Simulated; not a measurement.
# C3H6FIn: results and run times by method

C3H6FIn (SMILES C[CH]([In])CF) has 11 atoms, and is taken here as neutral and with spin multiplicity 1. A run at the CCSD(T)/def2-SVP level (112 basis functions) needed 52 s, on 2 threads of an AMD EPYC (Zen 3). Every run below took under a minute.

Neighbour distances: In–C 2.34 Å, C–F 1.43 Å, C–C 1.49 to 1.52 Å, C–H 1.10 to 1.11 Å. Single points, run with an electronic-structure code. Settings: core potential. Each one ran with 2 threads of an AMD EPYC (Zen 3).

| Method | Basis | Energy (hartree) | Correlation energy (hartree) | HOMO–LUMO gap (eV) | Dipole (D) | Wall time | Notes |
| --- | --- | --- | --- | --- | --- | --- | --- |
| PBE0 | def2-SVPD (163 functions) | −407.50620 | – | 3.79 | 1.38 | 23 s | also forces |
| MP2 | def2-TZVPP (258 functions) | −406.86426 | −1.04610 | – | – | 31 s | 8 frozen orbitals |
| CCSD(T) | def2-SVP (112 functions) | −406.31647 | −0.75455 | – | – | 52 s | 8 frozen orbitals |

No ratio to PBE0/def2-SVPD is drawn for MP2/def2-TZVPP or CCSD(T)/def2-SVP, since the runs differ in settings.

Another geometry was used too. Neighbour distances: In–C 2.37 Å, C–F 1.40 Å, C–C 1.51 to 1.54 Å, C–H 1.09 to 1.10 Å. Single point, computed with an electronic-structure code. Settings: def2-SVP (112 functions); no search from other starts; core potential. r²SCAN-D4 took 6.6 s on 2 threads of an AMD EPYC (Zen 3). Result: energy −407.67127 hartree.

The CCSD(T)/def2-SVP run was launched with `dft run input.yaml --threads 2 --pin off --max-ram 4350MiB --events-out events.jsonl --progress --plain --runs-dir runs`.

Each time is the wall time of a single run on a shared host, where other jobs can slow it. The times of the program are those of a development build of December 2026. Unless noted, its times include a search for a lower state from other starts. The results hold for the settings shown, and need not be converged.
